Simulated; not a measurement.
# What PBE and PBE0 cost for In7N7H20

In7N7H20 has 34 atoms, and is taken here as neutral and with spin multiplicity 1. A run at the PBE0-D4/def2-TZVP level (687 basis functions) took 11 s, on one NVIDIA H100 GPU and 2 threads of an AMD EPYC 7R13 (Zen 3), building on an earlier run. Every run below took under a minute.

Neighbour distances: In–N 2.15 to 2.32 Å, In–H 1.74 to 1.75 Å, N–H 1.03 to 1.04 Å. Single points, run with an electronic-structure code. Settings: def2-TZVP (687 functions); no search from other starts; density fitting; core potential; started from an earlier run. Hardware for each run: one NVIDIA H100 GPU and 2 threads of an AMD EPYC 7R13 (Zen 3).

| Method | Energy (hartree) | HOMO–LUMO gap (eV) | Dipole (D) | Wall time | Notes |
| --- | --- | --- | --- | --- | --- |
| PBE-D4 | −1726.18805 | 3.30 | – | 6.0 s |  |
| r²SCAN-D4 | −1726.93656 | 3.83 | – | 7.5 s |  |
| PBE0-D4 | −1726.20497 | 5.23 | 11.52 | 11 s | also forces |

No ratio to PBE-D4 is drawn for r²SCAN-D4 or PBE0-D4, because of different settings or a start from an earlier run.

The PBE0-D4 run was launched with `dft run in.yaml --threads 2 --pin off --events-out ev --progress --plain --max-ram 32768MiB --backend cuda --devices 0, --max-vram 18GiB`.

Each time is the wall time of a single run on a shared host, where other jobs can slow it. Other jobs may have used the GPU too. The program was a development build of December 2026, and later builds may differ in speed. The results hold for the settings shown, and need not be converged.
